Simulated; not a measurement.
# What PBE and CCSDT(Q) cost for GeSiHO

GeSiHO has 4 atoms, and is taken here as neutral and with spin multiplicity 2. A run at the CCSDT(Q)/cc-pVDZ level (64 basis functions) took 4.0 min, on 1 thread of an Arm Neoverse V1. Every run below took under five minutes.

Neighbour distances: Ge–Si 2.37 Å, Si–O 1.58 Å, Ge–H 1.57 Å. Single points, run with an electronic-structure code. Settings: cc-pVDZ (64 functions). Each one ran with 1 thread of an Arm Neoverse V1.

| Method | Energy (hartree) | Correlation energy (hartree) | Dipole (D) | Wall time | Notes |
| --- | --- | --- | --- | --- | --- |
| LDA | −2437.33921 | – | – | 9.5 s | unrestricted |
| PBE | −2441.66056 | – | – | 22 s | unrestricted |
| B97M-V | −2441.70162 | – | – | 70 s | unrestricted |
| r²SCAN | −2442.11707 | – | 2.11 | 60 s | unrestricted; also forces |
| HF | −2439.61624 | – | – | 15 s | unrestricted |
| B3LYP | −2442.25769 | – | – | 19 s | unrestricted |
| PBE0 | −2441.72562 | – | 2.28 | 14 s | unrestricted; also forces |
| ωB97M-V | −2442.04015 | – | 2.42 | 39 s | unrestricted; also forces |
| B2PLYP | −2441.58761 | – | – | 30 s | 20 frozen orbitals; unrestricted |
| MP2 | −2439.94838 | −0.35369 | – | 13 s | 20 frozen orbitals; restricted open-shell |
| RPA@PBE | −2440.13914 | −0.58194 | – | 28 s | 20 frozen orbitals; unrestricted |
| CCSD(T) | −2457.70169 | −0.39734 | – | 60 s | 20 frozen orbitals; restricted open-shell; scalar-relativistic |
| CCSDT(Q) | −2439.99506 | −0.40037 | – | 4.0 min | 20 frozen orbitals; restricted open-shell |

No ratio to PBE is drawn for the higher levels, because of different settings or searches for a lower state. ⟨S²⟩ of the unrestricted determinant reaches 1.74, against 0.75 for a pure spin state. The T1 diagnostic reaches 0.069, so coupled cluster is less dependable here than usual.

The CCSDT(Q) run was launched with `dft run in.yaml --threads 1 --pin off --events-out ev --progress --plain --max-ram 2393MiB`.

Each time is the wall time of a single run on a shared host, where other jobs can slow it. The times of the program are those of a development build of December 2026. Unless noted, its times include a search for a lower state from other starts. Results belong to these settings; their convergence is not shown here.
